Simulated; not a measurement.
# C4H2F4: results and run times by method

C4H2F4 (SMILES FC=CC(F)=C(F)F) has 10 atoms, and is taken here as neutral and with spin multiplicity 3, which need not be its ground state. A run at the r²SCAN-D4/def2-SVP level (122 basis functions) finished in 5.1 s, on 2 threads of an Intel Xeon at 2.7 GHz. Every run below took under ten seconds.

Neighbour distances: C–F 1.31 to 1.34 Å, C–C 1.33 to 1.44 Å, C–H 1.08 Å. Single point with forces, computed with an electronic-structure code. Settings: def2-mTZVP (158 functions); unrestricted. PBE took 1.1 s on 4 threads of an AMD EPYC 9R45 (Zen 5). Result: energy −552.46794 hartree, dipole 0.60 D.

Another geometry was used too. Neighbour distances: C–F 1.32 to 1.34 Å, C–C 1.33 to 1.45 Å, C–H 1.08 Å. Single point, run with an electronic-structure code. Settings: def2-SVP (122 functions); unrestricted; no search from other starts. r²SCAN-D4 took 5.1 s on 2 threads of an Intel Xeon at 2.7 GHz. Result: energy −552.13882 hartree.

The r²SCAN-D4/def2-SVP run was launched with `dft run input.yaml --threads 2 --pin off --max-ram 4350MiB --events-out events.jsonl --progress --plain --runs-dir runs`.

Times are wall-clock times, each measured once on a shared host, where other jobs can slow it. The times of the program are those of a development build of December 2026. Unless noted, its times include a search for a lower state from other starts. Results belong to these settings; their convergence is not shown here.
